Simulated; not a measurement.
# What r²SCAN and CCSD(T) cost for C4H7ClGaN

C4H7ClGaN (SMILES C#[N+][GaH-]([Cl])[CH2]C=C) has 14 atoms, and is taken here as neutral and with spin multiplicity 1. A run at the CCSD(T)/def2-SVP level (155 basis functions) took 76 s, on 2 threads of an Intel Xeon at 2.7 GHz.

Neighbour distances include: Ga–Cl 2.19 Å, Ga–N 2.10 Å, Ga–C 2.02 Å, C–N 1.16 Å. Single points, computed with an electronic-structure code. Each run used 2 threads of an Intel Xeon at 2.7 GHz.
- MP2 (def2-TZVPP, 343 functions; 19 frozen orbitals): 26 s; energy −2594.12751 hartree, correlation energy −1.27456 hartree
- CCSD(T) (def2-SVP, 155 functions; 19 frozen orbitals): 76 s; energy −2593.34757 hartree, correlation energy −1.13761 hartree

No cost ratio is given, since the runs differ in settings.

Another geometry was used too. Neighbour distances include: Ga–Cl 2.10 Å, Ga–N 2.17 Å, Ga–C 2.05 Å, C–N 1.14 Å. Single point, computed with an electronic-structure code. Settings: def2-SVP (155 functions); no search from other starts. r²SCAN-D4 took 3.3 s on 2 threads of an Intel Xeon at 2.7 GHz. Result: energy −2595.73432 hartree.

The CCSD(T)/def2-SVP run was launched with `dft run input.yaml --threads 2 --pin off --max-ram 5220MiB --events-out events.jsonl --progress --plain --runs-dir runs`.

Each time is the wall time of a single run on a host shared with other jobs, which makes it rough. The times of the program are those of a development build of December 2026. Unless noted, its times include a search for a lower state from other starts. Results belong to these settings; their convergence is not shown here.
